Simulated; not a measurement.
Timings for C2H7NSSi: PBE and r²SCAN

C2H7NSSi (SMILES NC1([SiH3])CS1) has 12 atoms, and is taken here as neutral and with spin multiplicity 1. A geometry optimisation at the r²SCAN-D4/def2-SVP level (113 basis functions) took 62 s, on 2 threads of an Arm Neoverse V1. Every run below took under five minutes.

Neighbour distances at the start include: C–S 1.70 to 1.74 Å, Si–C 1.89 Å, C–N 1.43 Å, C–C 1.44 Å. Geometry optimisations, run with an electronic-structure code. Hardware for each run: 2 threads of an Arm Neoverse V1.

Method     Basis                     Energy (hartree)  Dipole (D)  Wall time
PBE-D4     cc-pVDZ (113 functions)   −822.34896        1.90        33 s
r²SCAN-D4  def2-SVP (113 functions)  −822.38635        1.85        62 s

No ratio is drawn from the two times, since the runs differ in settings.

The r²SCAN-D4/def2-SVP run was launched with:
    dft run input.yaml --threads 2 --pin off --max-ram 3072MiB --backend cpu --events-out ev --progress --plain --runs-dir out

Each time is the wall time of a single run on a host shared with other jobs, which makes it rough. The program was a development build of December 2026, and later builds may differ in speed. Unless noted, its times include a search for a lower state from other starts. The results hold for the settings shown, and need not be converged.
